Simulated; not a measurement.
# Timings for Si49C48: PBEsol and HSE06

The system is a slab of composition Si49C48. A run at the HSE06 level (97 atoms, 1×1×1 k mesh) finished in 58 s, on one NVIDIA H100 GPU and 4 threads of an AMD EPYC 7R13 (Zen 3). Every run below took under a minute.

Cell: 97 atoms, edges of 9.242, 8.714 and 23.783 Å, angles of 90°. Single point with forces, populations and analysis of states, computed with an electronic-structure code. Settings: plane waves to 420 eV with PAW; a 1×1×1 k mesh; no spin polarisation. HSE06 took 58 s on one NVIDIA H100 GPU and 4 threads of an AMD EPYC 7R13 (Zen 3). Result: largest force 0.498 eV/Å.

At one k point in this cell, the results of HSE06 may be off.

Starting cell: 97 atoms, edges of 9.242, 8.714 and 23.783 Å, angles of 90°. Its atoms' positions may differ from those above. Relaxation of the atoms, run with an electronic-structure code. Further output: populations. Settings: plane waves to 420 eV with PAW; a 2×2×1 k mesh; no spin polarisation. PBEsol took 24 s on one NVIDIA H100 GPU and 4 threads of an AMD EPYC 7R13 (Zen 3). Result: gap 0.09 eV.

The HSE06 run was launched with `dft run in.yaml --threads 4 --pin off --max-ram 42750MiB --runs-dir r --events-out ev --progress --plain --backend cuda --devices 0, --max-vram 37GiB`.

Each time is the wall time of a single run on a shared host, where other jobs can slow it. Other jobs may have used the GPU too. The times of the program are those of a development build of December 2026. Gaps lie between the cell's highest filled and lowest empty level on the k mesh. The 1×1×1 mesh is coarse, and a denser one would cost more. The results hold for the settings shown, and need not be converged.
